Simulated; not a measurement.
# The cost of calculations on C3H6B2

C3H6B2 has 11 atoms, and is taken here as neutral and with spin multiplicity 1. A run at the CCSD(T)/def2-TZVPP level (239 basis functions) needed 9.8 min, on 2 threads of an Arm Neoverse V1. Every run below took under ten minutes.

Neighbour distances: C–C 1.36 to 1.50 Å, B–C 1.49 to 1.76 Å, C–H 1.09 Å, B–H 1.19 to 1.20 Å. Single points, computed with an electronic-structure code. Hardware for each run: 2 threads of an Arm Neoverse V1.

| Method | Basis | Energy (hartree) | Correlation energy (hartree) | HOMO–LUMO gap (eV) | Dipole (D) | Wall time | Notes |
| --- | --- | --- | --- | --- | --- | --- | --- |
| LDA | def2-TZVPP (239 functions) | −165.92816 | – | 3.87 | – | 2.0 s |  |
| revPBE-D4 | def2-TZVPP (239 functions) | −167.58704 | – | 4.04 | – | 2.9 s |  |
| B97M-V | def2-TZVPP (239 functions) | −167.64180 | – | 4.45 | – | 15 s |  |
| r²SCAN-D4 | def2-TZVPP (239 functions) | −167.50157 | – | 4.48 | 1.31 | 7.5 s | also forces |
| HSE06-D4 | def2-TZVPP (239 functions) | −167.38508 | – | 5.24 | – | 4.3 s |  |
| PBE0-D4 | def2-TZVPP (239 functions) | −167.39655 | – | 6.02 | – | 3.9 s |  |
| r²SCANh-D4 | def2-TZVPP (239 functions) | −167.49629 | – | 5.22 | – | 7.0 s |  |
| B2PLYP | def2-TZVPP (239 functions) | −167.44379 | – | – | – | 8.0 s | 5 frozen orbitals |
| MP2 | def2-QZVPP (465 functions) | −167.17747 | −0.72248 | – | – | 42 s | 5 frozen orbitals |
| RPA@PBE | def2-TZVPP (239 functions) | −167.55925 | −1.15789 | – | – | 10 s | 5 frozen orbitals |
| CCSD(T) | def2-TZVPP (239 functions) | −167.20091 | −0.75340 | – | – | 9.8 min | 5 frozen orbitals |

On like hardware and at like settings, B2PLYP/def2-TZVPP took about 4.1 times as long as LDA/def2-TZVPP, RPA@PBE/def2-TZVPP about 5.1 times and CCSD(T)/def2-TZVPP about 300 times. No ratio to LDA/def2-TZVPP is drawn for r²SCAN-D4/def2-TZVPP or MP2/def2-QZVPP, since the runs differ in settings.

The CCSD(T)/def2-TZVPP run was launched with `dft run in.yaml --threads 2 --pin off --events-out ev --progress --plain --max-ram 4352MiB`.

Times are wall-clock times, each measured once on a host shared with other jobs, which makes it rough. The program was a development build of December 2026, and later builds may differ in speed. Unless noted, its times include a search for a lower state from other starts. Results belong to these settings; their convergence is not shown here.
